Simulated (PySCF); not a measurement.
The cost of calculations on GeSiH5F

The system is GeSiH5F in a periodic box. A run at the G₀W₀@PBE0 level (8 atoms, 1×1×1 k mesh) took 33 s in PySCF, on 2 threads of an Intel Xeon at 2.7 GHz, building on an earlier run. Every run below took under a minute.

Cell: 8 atoms, edges of 13.000, 13.000 and 14.000 Å, angles of 90°. Single points, computed with PySCF 2.14.0. Settings: Gaussian basis def2-svp (all-electron); a 1×1×1 k mesh; no spin polarisation; integrals read from an earlier run. Hardware for each run: 2 threads of an Intel Xeon at 2.7 GHz.

Method     Gap (eV)  Correlation energy (eV/atom)  Wall time  Notes
RPA@PBE    –         −2.805                        48 s       15 frozen bands; time includes a second solve with a finite-size correction
G₀W₀@PBE0  11.97     –                             33 s       15 frozen bands

No ratio is drawn from the two times, because of a start from an earlier run. The 11.97 eV of G₀W₀@PBE0 is a quasiparticle gap; its starting point has 8.13 eV.

The G₀W₀@PBE0 run was launched with:
    OMP_NUM_THREADS=2 python -u run.py > log

Times are wall-clock times, each measured once on a shared host, where other jobs can slow it. Gaps lie between the cell's highest filled and lowest empty level on the k mesh. The results hold for the settings shown, and need not be converged.
